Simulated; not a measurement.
How long does CCSD(T) take for CH7FSi3?

CH7FSi3 has 12 atoms, and is taken here as neutral and with spin multiplicity 1. A run at the CCSD(T)/def2-TZVPP level (286 basis functions) finished in 2.5 min, on 4 threads of an AMD EPYC 7B13 (Zen 3). Every run below took under five minutes.

Neighbour distances include: Si–Si 2.51 Å, Si–F 1.61 Å, Si–C 1.82 to 1.99 Å, Si–H 1.48 to 1.77 Å. Single points, computed with an electronic-structure code. Hardware for each run: 4 threads of an AMD EPYC 7B13 (Zen 3).

Method      Basis                       Energy (hartree)  Correlation energy (hartree)  HOMO–LUMO gap (eV)  Dipole (D)  Wall time  Notes
LDA         def2-TZVPP (286 functions)  −1006.22527       –                             3.38                –           1.7 s
BLYP-D4     def2-TZVPP (286 functions)  −1010.71942       –                             3.48                –           2.3 s
B97M-V      def2-TZVPP (286 functions)  −1010.49246       –                             3.85                –           8.0 s
r²SCAN-D4   def2-TZVPP (286 functions)  −1010.60045       –                             3.82                1.70        5.0 s      also forces
HSE06-D4    def2-TZVPP (286 functions)  −1010.21304       –                             4.49                –           3.9 s
PBE0-D4     def2-TZVPP (286 functions)  −1010.24023       –                             5.25                –           3.7 s
r²SCANh-D4  def2-TZVPP (286 functions)  −1010.58926       –                             4.47                –           6.0 s
B2PLYP      def2-TZVPP (286 functions)  −1010.28595       –                             –                   –           6.5 s      17 frozen orbitals
MP2         def2-QZVPP (534 functions)  −1009.17040       −0.85282                      –                   –           25 s       17 frozen orbitals
RPA@PBE     def2-TZVPP (286 functions)  −1009.58046       −1.37023                      –                   –           5.5 s      17 frozen orbitals
CCSD(T)     def2-TZVPP (286 functions)  −1009.16440       −0.88041                      –                   –           2.5 min    17 frozen orbitals

With matching settings and hardware, B2PLYP/def2-TZVPP took about 3.9 times as long as LDA/def2-TZVPP, RPA@PBE/def2-TZVPP about 3.3 times and CCSD(T)/def2-TZVPP about 91 times. No ratio to LDA/def2-TZVPP is drawn for r²SCAN-D4/def2-TZVPP or MP2/def2-QZVPP, since the runs differ in settings.

The CCSD(T)/def2-TZVPP run was launched with:
    dft run in.yaml --threads 4 --pin off --events-out ev --progress --plain --max-ram 10444MiB

Times are wall-clock times, each measured once on a host shared with other jobs, which makes it rough. The program was a development build of December 2026, and later builds may differ in speed. Unless noted, its times include a search for a lower state from other starts. Results belong to these settings; their convergence is not shown here.
